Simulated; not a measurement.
# The cost of calculations on AlGeSiH4

AlGeSiH4 (SMILES [SiH2-][Al+][GeH2]) has 7 atoms, and is taken here as neutral and with spin multiplicity 2. A run at the r²SCAN-D4/def2-SVP level (88 basis functions) needed 3.9 s, on 2 threads of an Arm Neoverse V2. Every run below took under ten seconds.

Neighbour distances: Al–Ge 2.39 Å, Al–Si 2.38 Å, Ge–H 1.70 Å, Si–H 1.50 Å. Single points, computed with an electronic-structure code. Settings: unrestricted. Each run used 2 threads of an Arm Neoverse V2.

| Method | Basis | Energy (hartree) | Wall time | Notes |
| --- | --- | --- | --- | --- |
| r²SCAN-D4 | def2-SVP (88 functions) | −2610.75160 | 3.9 s | no search from other starts |
| HF | STO-3G (40 functions) | −2578.53329 | 0.38 s |  |

No cost ratio is given, since the runs differ in settings.

The r²SCAN-D4/def2-SVP run was launched with `dft run input.yaml --threads 2 --pin off --max-ram 4350MiB --events-out events.jsonl --progress --plain --runs-dir runs`.

Each time is the wall time of a single run on a shared host, where other jobs can slow it. The times of the program are those of a development build of December 2026. Unless noted, its times include a search for a lower state from other starts. Results belong to these settings; their convergence is not shown here.
